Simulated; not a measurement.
# The cost of calculations on Sn4Ge3

Sn4Ge3 has 7 atoms, and is taken here with a charge of +1 and with spin multiplicity 2. A run at the PBE0-D4/def2-SVP level (200 basis functions) needed 23 s, on 4 threads of an AMD EPYC 7B13 (Zen 3). Every run below took under a minute.

Neighbour distances: Sn–Sn 3.03 to 3.10 Å, Sn–Ge 2.81 to 2.98 Å, Ge–Ge 2.61 to 2.62 Å. Single points, computed with an electronic-structure code. Settings: def2-SVP (200 functions); unrestricted; no search from other starts; core potential. Each run used 4 threads of an AMD EPYC 7B13 (Zen 3).

| Method | Energy (hartree) | Wall time | Notes |
| --- | --- | --- | --- |
| PBE-D4 | −7086.52466 | 8.0 s | started from an earlier run |
| LC-ωPBE | −7086.59360 | 33 s | started from an earlier run |
| PBE0-D4 | −7086.68514 | 23 s |  |

No ratio to PBE-D4 is drawn for LC-ωPBE or PBE0-D4, because of different settings or a start from an earlier run.

The PBE0-D4 run was launched with `dft run in.yaml --threads 4 --pin off --events-out ev --progress --plain --max-ram 4787MiB`.

Times are wall-clock times, each measured once on a host shared with other jobs, which makes it rough. The program was a development build of December 2026, and later builds may differ in speed. The results hold for the settings shown, and need not be converged.
